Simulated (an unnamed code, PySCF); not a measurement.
# How long does CCSD(T) take for C4H4F3P?

C4H4F3P (SMILES FC(F)(F)CCC#P) has 12 atoms, and is taken here as neutral and with spin multiplicity 1. A run at the CCSD(T)/def2-SVP level (136 basis functions) took 29 s in the unnamed code, on 4 threads of an Arm Neoverse V1.

Neighbour distances: C–P 1.55 Å, C–F 1.34 to 1.35 Å, C–C 1.46 to 1.54 Å, C–H 1.10 to 1.11 Å. Single points, run with the unnamed code. Each one ran with 4 threads of an Arm Neoverse V1.

| Method | Basis | Energy (hartree) | Correlation energy (hartree) | Wall time | Notes |
| --- | --- | --- | --- | --- | --- |
| MP2 | def2-TZVPP (315 functions) | −794.56077 | −1.53405 | 9.6 s | 12 frozen orbitals |
| CCSD(T) | def2-SVP (136 functions) | −793.64544 | −1.28060 | 29 s | 12 frozen orbitals |

No cost ratio is given, since the runs differ in settings.

Another geometry was used too. Neighbour distances: C–P 1.55 Å, C–F 1.34 Å, C–C 1.45 to 1.54 Å, C–H 1.09 to 1.10 Å. NMR calculation with field gradients, run with PySCF 2.14.0 (with in-house routines). Settings: pcSseg-1 (163 functions); density fitting; PBE0. Result: mean C shielding 90.4 ppm, mean H shielding 29.00 ppm, HOMO–LUMO gap 6.51 eV.

Another geometry was used too. Neighbour distances: C–P 1.55 Å, C–F 1.34 Å, C–C 1.44 to 1.54 Å, C–H 1.09 to 1.10 Å. Single point, computed with the unnamed code. Settings: def2-SVP (136 functions); no search from other starts. r²SCAN-D4 took 2.0 s on 4 threads of an Arm Neoverse V1. Result: energy −794.99698 hartree.

The CCSD(T)/def2-SVP run was launched with `dft run input.yaml --threads 4 --pin off --max-ram 7830MiB --events-out events.jsonl --progress --plain --runs-dir runs`.

Times are wall-clock times, each measured once on a host shared with other jobs, which makes it rough. The times of the unnamed code are those of a development build of December 2026. Unless noted, its times include a search for a lower state from other starts. The results hold for the settings shown, and need not be converged.
